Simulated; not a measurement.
B2H4F2 at 3 levels of theory: results, times and hardware

B2H4F2 has 8 atoms, and is taken here as neutral and with spin multiplicity 3, which need not be its ground state. A run at the PBE0-D4/def2-TZVP level (148 basis functions) needed 2.7 s, on 4 threads of an Arm Neoverse V1. Every run below took under ten seconds.

Neighbour distances: B–F 1.34 Å, B–B 1.80 Å, B–H 1.19 to 1.33 Å. Single points, run with an electronic-structure code. Settings: def2-TZVP (148 functions); unrestricted; no search from other starts. Each one ran with 4 threads of an Arm Neoverse V1.

Method     Energy (hartree)  Wall time  Notes
PBE-D4     −251.45974        1.8 s      started from an earlier run
r²SCAN-D4  −251.61142        3.1 s      started from an earlier run
PBE0-D4    −251.45191        2.7 s

No ratio to PBE-D4 is drawn for r²SCAN-D4 or PBE0-D4, because of different settings or a start from an earlier run.

The PBE0-D4 run was launched with:
    dft run in.yaml --threads 4 --pin off --events-out ev --progress --plain --max-ram 3916MiB

Times are wall-clock times, each measured once on a shared host, where other jobs can slow it. The program was a development build of December 2026, and later builds may differ in speed. The results hold for the settings shown, and need not be converged.
